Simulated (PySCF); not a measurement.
C3H5N2 at 6 levels of theory: results, times and hardware

C3H5N2 (SMILES C1=C[NH2+]N=C1) has 10 atoms, and is taken here with a charge of +1 and with spin multiplicity 1. A run at the PBE0-D3(BJ)/jun-cc-pV(T+d)Z level (265 basis functions) took 19 s in PySCF, on 1 thread of an Arm Neoverse N1.

Neighbour distances include: N–N 1.44 Å, C–N 1.28 to 1.46 Å, C–C 1.34 to 1.46 Å, N–H 1.04 Å. Single points, run with PySCF 2.14.0 (with in-house routines). Settings: density fitting. Each run used 1 thread of an Arm Neoverse N1.

Method         Basis                            Energy (hartree)  HOMO–LUMO gap (eV)  Wall time
LDA            def2-TZVP (185 functions)        −224.63426        4.46                19 s
PBE-D3(BJ)     def2-TZVP (185 functions)        −226.31973        4.46                24 s
r²SCAN-D3(BJ)  def2-TZVP (185 functions)        −226.45899        4.80                38 s
LC-ωPBE        def2-TZVP (185 functions)        −226.42957        11.72               23 s
PBE0-D3(BJ)    def2-TZVP (185 functions)        −226.32887        6.60                12 s
PBE0-D3(BJ)    jun-cc-pV(T+d)Z (265 functions)  −226.32520        6.60                19 s
ωB97X-D3(BJ)   def2-TZVP (185 functions)        −226.67496        11.25               11 s

On like hardware and at like settings, PBE0-D3(BJ)/def2-TZVP took about 0.50 times as long as PBE-D3(BJ)/def2-TZVP. A ratio under one can come from fewer iterations or a quieter host. No ratio to PBE-D3(BJ)/def2-TZVP is drawn for r²SCAN-D3(BJ)/def2-TZVP, PBE0-D3(BJ)/jun-cc-pV(T+d)Z or ωB97X-D3(BJ)/def2-TZVP, because of different settings or possibly different loads on the hosts.

Times are wall-clock times, each measured once on a host shared with other jobs, which makes it rough. The results hold for the settings shown, and need not be converged.
